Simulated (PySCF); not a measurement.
# How long does PBE0 take for C6H10FP?

C6H10FP (SMILES CC1=C(F)P(C)CC1) has 18 atoms, and is taken here as neutral and with spin multiplicity 1. An NMR calculation at the PBE0/pcSseg-1 level (193 basis functions) needed 32 s in PySCF, on 1 thread of an Intel Xeon 6975P-C (Granite Rapids).

Neighbour distances: C–P 1.83 to 1.87 Å, C–F 1.35 Å, C–C 1.33 to 1.53 Å, C–H 1.09 Å. NMR calculations, computed with PySCF 2.14.0 (with in-house routines). Settings: density fitting. Each run used 1 thread of an Intel Xeon 6975P-C (Granite Rapids).

| Method | Basis | Mean C shielding (ppm) | Mean H shielding (ppm) | HOMO–LUMO gap (eV) | Wall time | Notes |
| --- | --- | --- | --- | --- | --- | --- |
| PBE0 | pcSseg-1 (193 functions) | 120.7 | 29.92 | 6.67 | 32 s | also field gradients |
| mPW1PW91 | ANO-RCC-VDZP (166 functions) | 124.8 | 30.04 | 6.44 | 45 s |  |

No cost ratio is given, since the runs differ in settings.

Each time is the wall time of a single run on a host shared with other jobs, which makes it rough. The results hold for the settings shown, and need not be converged.
